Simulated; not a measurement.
C10H18CoO6: results and run times by method

C10H18CoO6 has 35 atoms, and is taken here with a charge of −1 and with spin multiplicity 3, which need not be its ground state. A run at the PBE0-D4/def2-TZVP level (649 basis functions) took 9.0 s, on one NVIDIA H100 GPU and 2 threads of an AMD EPYC 7R13 (Zen 3).

Neighbour distances include: Co–O 2.01 to 2.21 Å, C–O 1.27 Å, C–C 1.41 to 1.51 Å, O–H 0.97 Å. Single points, computed with an electronic-structure code. Settings: def2-TZVP (649 functions); unrestricted; no search from other starts; density fitting. Hardware for each run: one NVIDIA H100 GPU and 2 threads of an AMD EPYC 7R13 (Zen 3).

Method        Energy (hartree)  Wall time  Notes
PBE-D4        −2225.33943       6.0 s      started from an earlier run
revPBE-D4     −2226.26840       8.5 s      started from an earlier run
r²SCAN-D4     −2226.08402       10 s       started from an earlier run
CAM-B3LYP-D4  −2226.25823       11 s       started from an earlier run
LC-ωPBE       −2225.76157       11 s       started from an earlier run
PBE0-D4       −2225.35416       9.0 s

No ratio to PBE-D4 is drawn for the higher levels, because of different settings or a start from an earlier run. The highest filled level lies above zero in at least one run, where the extra charge is then held only by the finite basis. ⟨S²⟩ of the unrestricted determinant reaches 2.63, against 2.00 for a pure spin state.

The PBE0-D4 run was launched with:
    dft run in.yaml --threads 2 --pin off --events-out ev --progress --plain --max-ram 22528MiB --backend cuda --devices 0, --max-vram 18GiB

Each time is the wall time of a single run on a shared host, where other jobs can slow it. Other jobs may have used the GPU too. The times of the program are those of a development build of December 2026. The results hold for the settings shown, and need not be converged.
